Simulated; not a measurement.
The cost of calculations on NaMo18S36

The system is a supercell of composition NaMo18S36 with a charge of +1 per cell. A run at the HSE06 level (55 atoms, 1×1×1 shifted k mesh) took 56 s, on 8 threads of an AMD EPYC 9R45 (Zen 5), building on an earlier run. Every run below took under a minute.

Cell: 55 atoms, edges of 9.367, 9.367 and 12.083 Å, angles of 90°, 90° and 120°, 16.69 Å³ per atom. Single points with forces, run with an electronic-structure code. Settings: a 1×1×1 shifted k mesh; no spin polarisation. Each run used 8 threads of an AMD EPYC 9R45 (Zen 5).

Method  Basis                         Gap (eV)  Largest force (eV/Å)  Wall time  Notes
PBE     PAW (an earlier set), 550 eV  1.61      0.007                 5.2 s
r²SCAN  PAW (an earlier set), 500 eV  1.75      0.251                 7.1 s
HSE06   PAW (an earlier set), 420 eV  –         0.580                 56 s       started from an earlier run; also populations and analysis of states

No ratio to PBE is drawn for r²SCAN or HSE06, since the runs differ in settings. At one k point in this cell, the results of HSE06 may be off.

The HSE06 run was launched with:
    dft run input.yaml --threads 8 --pin off --max-ram 18841MiB --backend cpu --events-out ev --progress --plain --runs-dir out

Times are wall-clock times, each measured once on a host shared with other jobs, which makes it rough. The times of the program are those of a development build of December 2026. Gaps lie between the cell's highest filled and lowest empty level on the k mesh. The 1×1×1 mesh is coarse, and a denser one would cost more. Results belong to these settings; their convergence is not shown here.
